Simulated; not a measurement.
# What r²SCAN and HSE06 cost for Ba8Hf7MoO24

The system is a supercell of composition Ba8Hf7MoO24. A run at the HSE06 level (40 atoms, 1×1×1 shifted k mesh) needed 26 s, on one NVIDIA GB200 GPU and 8 threads of an Arm Neoverse V2.

Cell: 40 atoms, edges of 8.315 Å, angles of 90°, 14.37 Å³ per atom. Single points with forces, populations and analysis of states, computed with an electronic-structure code. Settings: a 1×1×1 shifted k mesh; no spin polarisation; symmetry off. Each one ran with one NVIDIA GB200 GPU and 8 threads of an Arm Neoverse V2.

| Method | Basis | Gap (eV) | Largest force (eV/Å) | Wall time |
| --- | --- | --- | --- | --- |
| r²SCAN | PAW, 500 eV | none | 0.185 | 3.5 s |
| HSE06 | PAW, 420 eV | 1.40 | 0.321 | 26 s |

No cost ratio is given, since the runs differ in settings.

The HSE06 run was launched with `dft run in.yaml --threads 8 --pin off --max-ram 118750MiB --runs-dir r --events-out ev --progress --plain --backend cuda --devices 0, --max-vram 170GiB`.

Each time is the wall time of a single run on a shared host, where other jobs can slow it. Other jobs may have used the GPU too. The program was a development build of December 2026, and later builds may differ in speed. Gaps lie between the cell's highest filled and lowest empty level on the k mesh. The 1×1×1 mesh is coarse, and a denser one would cost more. The results hold for the settings shown, and need not be converged.
